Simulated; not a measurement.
# C15H9N at 2 levels of theory: results, times and hardware

C15H9N has 25 atoms, and is taken here with a charge of −1 and with spin multiplicity 2. A run at the PBE0-D4/def2-SVP level (269 basis functions) needed 8.0 s, on 6 threads of an Intel Xeon 6975P-C (Granite Rapids). Every run below took under ten seconds.

Neighbour distances: C–N 1.32 to 1.36 Å, C–C 1.36 to 1.50 Å, C–H 1.09 to 1.10 Å. Single points, computed with an electronic-structure code. Settings: def2-SVP (269 functions); unrestricted; no search from other starts. Hardware for each run: 6 threads of an Intel Xeon 6975P-C (Granite Rapids).

| Method | Energy (hartree) | Wall time | Notes |
| --- | --- | --- | --- |
| PBE-D4 | −630.59185 | 4.0 s | started from an earlier run |
| PBE0-D4 | −630.63335 | 8.0 s |  |

No cost ratio is given, since the runs differ in settings. The highest filled level lies above zero in at least one run, where the extra charge is then held only by the finite basis.

The PBE0-D4 run was launched with `dft run in.yaml --threads 6 --pin off --events-out ev --progress --plain --max-ram 7833MiB`.

Each time is the wall time of a single run on a host shared with other jobs, which makes it rough. The program was a development build of December 2026, and later builds may differ in speed. The results hold for the settings shown, and need not be converged.
